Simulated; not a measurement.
# Timings for B2N2H6Cl2: HF and r²SCAN

B2N2H6Cl2 (SMILES ClBNBCl.N) has 12 atoms, and is taken here as neutral and with spin multiplicity 1. A run at the r²SCAN-D4/def2-SVP level (122 basis functions) finished in 1.5 s, on 2 threads of an Intel Xeon Platinum 8488C (Sapphire Rapids).

Neighbour distances: B–Cl 1.71 Å, B–N 1.41 Å, N–H 1.01 to 1.04 Å, B–H 1.17 Å. No bond of normal length joins B2NH3Cl2 and NH3, which come within 1.80 Å. Single points, computed with an electronic-structure code. Hardware for each run: 2 threads of an Intel Xeon Platinum 8488C (Sapphire Rapids).
- r²SCAN-D4 (def2-SVP, 122 functions; no search from other starts): 1.5 s; energy −1082.81599 hartree, HOMO–LUMO gap 5.56 eV
- HF (STO-3G, 44 functions): 0.20 s; energy −1069.04219 hartree

No ratio is drawn from the two times, since the runs differ in settings.

The r²SCAN-D4/def2-SVP run was launched with `dft run input.yaml --threads 2 --pin off --max-ram 5220MiB --events-out events.jsonl --progress --plain --runs-dir runs`.

Each time is the wall time of a single run on a host shared with other jobs, which makes it rough. The program was a development build of December 2026, and later builds may differ in speed. Unless noted, its times include a search for a lower state from other starts. The results hold for the settings shown, and need not be converged.
